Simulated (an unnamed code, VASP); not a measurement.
# What r²SCAN cost for Ag2SnAs2

The system is a crystal of composition Ag2SnAs2. A relaxation of cell and atoms at the r²SCAN+rVV10 level (10 atoms, 6×6×2 k mesh) finished in 78 min in VASP, with 1 MPI rank on an AMD EPYC (Zen 5).

Starting cell: 10 atoms, space group P6_3/mmc, edges of 4.435, 4.435 and 12.429 Å, angles of 90°, 90° and 120°, 21.17 Å³ per atom. Relaxation of cell and atoms, computed with VASP 6.6.1. Settings: plane waves to 550 eV with PAW (Ag, As, Sn_d); a 6×6×2 k mesh; no spin polarisation. r²SCAN+rVV10 took 78 min with 1 MPI rank on an AMD EPYC (Zen 5). Result: relaxed volume 21.54 Å³/atom, no gap.

The time of r²SCAN+rVV10 includes a first relaxation with PBE, which took 18 min.

Starting cell: 10 atoms, space group P6_3/mmc, edges of 4.237, 4.237 and 15.052 Å, angles of 90°, 90° and 120°, 23.40 Å³ per atom. Relaxation of cell and atoms, computed with the unnamed code. Settings: plane waves to 420 eV with PAW; a 6×6×2 k mesh; no spin polarisation; PBEsol. Result: relaxed volume 21.17 Å³/atom, no gap.

Each step of the r²SCAN+rVV10 run was launched with `mpirun -np 1 vasp_std > vasp.out`.

Times are wall-clock times, each measured once on a host shared with other jobs, which makes it rough. The results hold for the settings shown, and need not be converged.
